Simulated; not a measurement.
The cost of calculations on C3H3Cl

C3H3Cl has 7 atoms, and is taken here with a charge of +1 and with spin multiplicity 2. A run at the CCSD(T)/def2-TZVPP level (177 basis functions) finished in 1.8 min, on 2 threads of an AMD EPYC 9R14 (Zen 4). Every run below took under five minutes.

Neighbour distances: C–Cl 1.73 Å, C–C 1.30 Å, C–H 1.08 to 1.09 Å. Single points, run with an electronic-structure code. Settings: unrestricted. Each run used 2 threads of an AMD EPYC 9R14 (Zen 4).

Method     Basis                       Energy (hartree)  Correlation energy (hartree)  Wall time  Notes
PBE-D4     def2-TZVPP (177 functions)  −575.63010        –                             4.4 s
r²SCAN-D4  def2-TZVPP (177 functions)  −575.86267        –                             8.5 s
B3LYP-D4   def2-TZVPP (177 functions)  −575.98755        –                             4.2 s
PBE0-D4    def2-TZVPP (177 functions)  −575.66713        –                             4.2 s
ωB97M-V    def2-TZVPP (177 functions)  −575.88248        –                             13 s
B2PLYP     def2-TZVPP (177 functions)  −575.72293        –                             8.5 s      8 frozen orbitals
MP2        def2-QZVPP (331 functions)  −575.18479        −0.65185                      48 s       8 frozen orbitals
CCSD(T)    def2-TZVPP (177 functions)  −575.20218        −0.68690                      1.8 min    8 frozen orbitals

No ratio to PBE-D4/def2-TZVPP is drawn for the higher levels, because of different settings or searches for a lower state.

The CCSD(T)/def2-TZVPP run was launched with:
    dft run in.yaml --threads 2 --pin off --events-out ev --progress --plain --max-ram 4352MiB

Times are wall-clock times, each measured once on a host shared with other jobs, which makes it rough. The times of the program are those of a development build of December 2026. Unless noted, its times include a search for a lower state from other starts. The results hold for the settings shown, and need not be converged.
